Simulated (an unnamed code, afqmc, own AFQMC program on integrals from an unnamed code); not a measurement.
# Timings for NH3O: PBE and more

NH3O has 5 atoms, and is taken here as neutral and with spin multiplicity 3, which need not be its ground state.

Neighbour distances: O–H 0.96 to 1.15 Å, N–H 1.04 to 1.12 Å. The geometry need not be a minimum. Single points, run with the unnamed code.

| Method | Basis | Energy (hartree) | Correlation energy (hartree) | Dipole (D) | Wall time | Hardware | Notes |
| --- | --- | --- | --- | --- | --- | --- | --- |
| PBE | cc-pVDZ (43 functions) | −131.47101 | – | – | 1.7 s | 1 thread, Arm Neoverse V1 | unrestricted |
| revPBE | cc-pVDZ (43 functions) | −131.58392 | – | – | 1.7 s | 1 thread, Arm Neoverse V1 | unrestricted |
| B97M-V | cc-pVDZ (43 functions) | −131.58436 | – | – | 4.0 s | 1 thread, Arm Neoverse V1 | unrestricted |
| r²SCAN | cc-pVDZ (43 functions) | −131.55588 | – | 0.69 | 2.5 s | 1 thread, Arm Neoverse V1 | unrestricted; also forces |
| HF | cc-pVDZ (43 functions) | −130.92379 | – | – | 0.27 s | 1 thread, Arm Neoverse V1 | unrestricted |
| B3LYP | cc-pVDZ (43 functions) | −131.61832 | – | – | 1.2 s | 1 thread, Arm Neoverse V1 | unrestricted |
| PBE0 | cc-pVDZ (43 functions) | −131.47229 | – | 0.76 | 1.4 s | 1 thread, Arm Neoverse V1 | unrestricted; also forces |
| ωB97M-V | cc-pVDZ (43 functions) | −131.55519 | – | 0.82 | 6.0 s | 1 thread, Arm Neoverse V1 | unrestricted; also forces |
| B2PLYP | cc-pVDZ (43 functions) | −131.49060 | – | – | 1.3 s | 1 thread, Arm Neoverse V1 | 2 frozen orbitals; unrestricted |
| MP2 | cc-pVDZ (43 functions) | −131.25284 | −0.32906 | – | 0.69 s | 1 thread, Arm Neoverse V1 | no frozen orbitals; unrestricted |
| RPA@PBE | cc-pVDZ (43 functions) | −131.44991 | −0.56396 | – | 2.8 s | 1 thread, Arm Neoverse V1 | 2 frozen orbitals; unrestricted |
| MRCISD+Q(4,4) | cc-pVDZ (43 functions) | −131.28217 | – | – | 1.8 s | 1 thread, Arm Neoverse V1 | frozen core; restricted open-shell |
| CCSD(T) | cc-pVDZ (43 functions) | −131.28610 | −0.36232 | – | 7.0 s | 1 thread, Arm Neoverse V1 | 2 frozen orbitals; unrestricted; also forces |
| CCSD(T) | def2-QZVPP (204 functions) | −131.47135 | −0.49167 | – | 23 s | 1 × NVIDIA H100 + 1 thread, AMD EPYC 7R13 (Zen 3) | 2 frozen orbitals; unrestricted |
| CCSDT(Q) | cc-pVDZ (43 functions) | −131.28790 | −0.36412 | – | 51 s | 1 thread, Arm Neoverse V1 | 2 frozen orbitals; unrestricted |

No ratio to PBE/cc-pVDZ is drawn for the higher levels, because of different hardware or settings or searches for a lower state. CCSDT(Q)/cc-pVDZ lies 1.80 millihartree below CCSD(T)/cc-pVDZ.

The geometry is the same as above. Single point, run with afqmc (an in-house AFQMC program). Settings: cc-pVTZ (102 functions); unrestricted; 14 correlated electrons; integrals made beforehand. AFQMC/CISD (phaseless, with the CISD trial state; statistical error 0.21 millihartree) result: energy −131.42842 hartree.

The AFQMC/CISD/cc-pVTZ run was launched with `afqmc ham --method phaseless --trial cisd --walkers 900 --populations 20 --least-time 60 --time-step 0.005 --steps-per-block 50 --equilibration-blocks 28 --max-blocks 4000 --target-error 0.00022 --factor-cut 1e-05 --start spin_pure --seed 4690 --release-times 0.24,0.51,0.99,1.62,2.4 --release-step 0.03 --release-every 3 --taylor-order 6`.

Times are wall-clock times, each measured once on a host shared with other jobs, which makes it rough. Other jobs may have used the GPU too. The unnamed code was a development build of December 2026, and later builds may differ in speed. Unless noted, its times include a search for a lower state from other starts. The results hold for the settings shown, and need not be converged.
